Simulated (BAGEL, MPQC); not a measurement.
# How long does MP2 take for VHO2F2?

VHO2F2 (SMILES [O]=[V]([OH])([F])[F]) has 6 atoms, and is taken here as neutral and with spin multiplicity 1. A run at the MP2/6-31G* level (92 basis functions) finished in 40 s in MPQC, on 1 thread of an Intel Xeon 6975P-C (Granite Rapids), building on an earlier run. Every run below took under a minute.

Neighbour distances: V–F 1.72 Å, V–O 1.55 to 1.74 Å, O–H 0.96 Å. Single points, run with BAGEL 1.2.2. Settings: 6-31G* (92 functions); density fitting with qzvpp-jkfit. Each run used 1 thread of an Intel Xeon Platinum 8259CL (Cascade Lake).

| Method | Energy (hartree) | HOMO–LUMO gap (eV) | Dipole (D) | Wall time |
| --- | --- | --- | --- | --- |
| HF | −1292.01859 | 15.93 | 2.47 | 5.4 s |
| B3LYP | −1294.85831 | 6.82 | 2.31 | 19 s |
| PBE0 | −1294.27808 | 7.39 | 2.33 | 16 s |

On like hardware and at like settings, PBE0 took about 2.9 times as long as HF.

The geometry is the same as above. Single points, run with MPQC 2.3.1. Settings: 6-31G* (92 functions); started from an earlier run. Hardware for each run: 1 thread of an Intel Xeon 6975P-C (Granite Rapids).

| Method | Energy (hartree) | Correlation energy (hartree) | HOMO–LUMO gap (eV) | Wall time | Notes |
| --- | --- | --- | --- | --- | --- |
| HF | −1292.01878 | – | 15.93 | 31 s |  |
| MP2 | −1293.23746 | −1.21868 | – | 40 s | 9 frozen orbitals |

No ratio is drawn from the two times, because of a start from an earlier run.

The MP2 run was launched with `mpqc mol.in > mol.out`.

Each time is the wall time of a single run on a shared host, where other jobs can slow it. The results hold for the settings shown, and need not be converged.
